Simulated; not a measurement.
# CH6AlO: results and run times by method

CH6AlO has 9 atoms, and is taken here with a charge of +1 and with spin multiplicity 1. A run at the CCSD(T)/def2-TZVPP level (188 basis functions) took 25 s, on 2 threads of an Arm Neoverse V2. Every run below took under a minute.

Neighbour distances include: Al–O 1.64 Å, Al–C 2.22 Å, Al–H 1.55 Å, O–H 0.96 Å. Single points, computed with an electronic-structure code. Settings: def2-TZVPP (188 functions). Each one ran with 2 threads of an Arm Neoverse V2.
- PBE-D4: 1.5 s; energy −358.91684 hartree
- r²SCAN-D4: 3.1 s; energy −359.10746 hartree
- B3LYP-D4: 2.0 s; energy −359.23309 hartree
- PBE0-D4: 2.0 s; energy −358.94962 hartree, HOMO–LUMO gap 8.72 eV
- ωB97M-V: 6.5 s; energy −359.12294 hartree
- CCSD(T) (7 frozen orbitals): 25 s; energy −358.54311 hartree, correlation energy −0.55083 hartree

On like hardware and at like settings, r²SCAN-D4 took about 2.0 times as long as PBE-D4, ωB97M-V about 4.3 times and CCSD(T) about 17 times.

The CCSD(T) run was launched with `dft run in.yaml --threads 2 --pin off --events-out ev --progress --plain --max-ram 4352MiB`.

Each time is the wall time of a single run on a host shared with other jobs, which makes it rough. The program was a development build of December 2026, and later builds may differ in speed. Unless noted, its times include a search for a lower state from other starts. Results belong to these settings; their convergence is not shown here.
